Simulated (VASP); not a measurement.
# Si8S15: results and run times by method

The system is a supercell of composition Si8S15 with a charge of +2 per cell. A run at the r²SCAN level (23 atoms, 3×3×3 k mesh) needed 38 min in VASP, with 1 MPI rank on an Intel Xeon.

Cell: 23 atoms, edges of 9.885, 7.581 and 10.219 Å, angles of 65.5°, 57.7° and 70.2°, 25.32 Å³ per atom. Single points with forces and stress, computed with VASP 6.6.1. Settings: a 3×3×3 k mesh; no spin polarisation. Each run used 1 MPI rank on an Intel Xeon.
- PBE (plane waves to 400 eV with PAW (S, Si)): 9.0 min; largest force 0.077 eV/Å
- r²SCAN (plane waves to 440 eV with PAW (S, Si); also field gradients): 38 min; largest force 0.437 eV/Å

No ratio is drawn from the two times, since the runs differ in settings. The time of r²SCAN includes a first step with PBE, which took 11 min.

Each step of the r²SCAN run was launched with `mpirun -np 1 vasp_std > vasp.out`.

Times are wall-clock times, each measured once on a host shared with other jobs, which makes it rough. Results belong to these settings; their convergence is not shown here.
